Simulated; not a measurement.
# AlSi63C64H at 3 levels of theory: results, times and hardware

The system is a supercell of composition AlSi63C64H with a charge of +1 per cell. A run at the HSE06 level (129 atoms, 1×1×1 shifted k mesh) finished in 75 s, on one NVIDIA H100 GPU and 4 threads of an AMD EPYC 7R13 (Zen 3), building on an earlier run. Every run below took under five minutes.

Cell: 129 atoms, edges of 12.388 Å, angles of 60°, 10.42 Å³ per atom. Single points with forces, computed with an electronic-structure code. Settings: spin-polarised; total moment held. Each run used one NVIDIA H100 GPU and 4 threads of an AMD EPYC 7R13 (Zen 3).

| Method | Basis | k mesh | Gap (eV) | Largest force (eV/Å) | Net moment (μB) | Wall time | Notes |
| --- | --- | --- | --- | --- | --- | --- | --- |
| PBE | PAW (an earlier set), 420 eV | 2×2×2 shifted | none | 0.218 | 1.00 | 32 s | started from an earlier run; also populations, field gradients and analysis of states |
| r²SCAN | PAW (an earlier set), 500 eV | 2×2×2 shifted | none | 0.279 | 1.00 | 17 s |  |
| HSE06 | PAW (an earlier set), 420 eV | 1×1×1 shifted | – | 0.260 | – | 75 s | started from an earlier run; also populations, field gradients and analysis of states |

No ratio to PBE is drawn for r²SCAN or HSE06, since the runs differ in settings. At one k point in this cell, the results of HSE06 may be off.

Times are wall-clock times, each measured once on a host shared with other jobs, which makes it rough. Other jobs may have used the GPU too. The times of the program are those of a development build of December 2026. With spin, its times can include a search for a lower state. Results belong to these settings; their convergence is not shown here.
